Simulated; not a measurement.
The cost of calculations on FeBr2

FeBr2 has 3 atoms, and is taken here as neutral and with spin multiplicity 3, which need not be its ground state. A run at the RPA@PBE/def2-TZVP level (141 basis functions) took 13 s, on 4 threads of an AMD EPYC 9R45 (Zen 5), building on an earlier run.

Neighbour distances: Fe–Br 2.26 Å. Single points, run with an electronic-structure code. Settings: def2-TZVP (141 functions); unrestricted; no search from other starts; started from an earlier run. Each one ran with 4 threads of an AMD EPYC 9R45 (Zen 5).

Method     Energy (hartree)  Correlation energy (hartree)  Wall time  Notes
PBE-D4     −6411.10468       –                             5.5 s
r²SCAN-D4  −6412.06240       –                             15 s
HF         −6407.34626       –                             4.1 s
HSE06-D4   −6411.28891       –                             5.0 s
PBE0-D4    −6411.28601       –                             5.0 s
ωB97M-V    −6411.73788       –                             26 s
PBE-QIDH   −6410.48662       –                             5.5 s      23 frozen orbitals
MP2        −6408.30572       −0.95945                      2.9 s      23 frozen orbitals
RPA@PBE    −6408.71064       −1.52343                      13 s       23 frozen orbitals

No ratio to PBE-D4 is drawn for the higher levels, because of a start from an earlier run. ⟨S²⟩ of the unrestricted determinant reaches 3.01, against 2.00 for a pure spin state.

The RPA@PBE run was launched with:
    dft run in.yaml --threads 4 --pin off --events-out ev --progress --plain --max-ram 3916MiB

Each time is the wall time of a single run on a shared host, where other jobs can slow it. The times of the program are those of a development build of December 2026. The results hold for the settings shown, and need not be converged.
